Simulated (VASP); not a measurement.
What PBEsol and r²SCAN cost for ZrAuSb

The system is a crystal of composition ZrAuSb. A run at the r²SCAN level (6 atoms, 9×9×4 k mesh) took 11 min in VASP, with 1 MPI rank on an Intel Xeon.

Cell: 6 atoms, space group P4/nmm, edges of 3.737, 3.737 and 8.390 Å, angles of 90°, 19.52 Å³ per atom. Single points with forces and stress, run with VASP 6.6.1. Settings: no spin polarisation.

Method  Basis                        k mesh  Gap (eV)  Pressure (GPa)  Largest force (eV/Å)  Wall time  Hardware                                 Notes
PBEsol  PAW (Au, Sb, Zr_sv), 500 eV  5×5×2   none      21.7            3.579                 1.9 min    1 MPI rank, Intel Xeon (Emerald Rapids)  symmetry off
r²SCAN  PAW (Au, Sb, Zr_sv), 550 eV  9×9×4   none      26.6            3.661                 11 min     1 MPI rank, Intel Xeon

No ratio is drawn from the two times, since the runs differ in hardware and settings. The forces show that the atoms are well away from equilibrium. The time of r²SCAN includes a first step with PBE, which took 3.5 min.

Each step of the r²SCAN run was launched with:
    mpirun -np 1 vasp_std > vasp.out

Each time is the wall time of a single run on a shared host, where other jobs can slow it. Results belong to these settings; their convergence is not shown here.
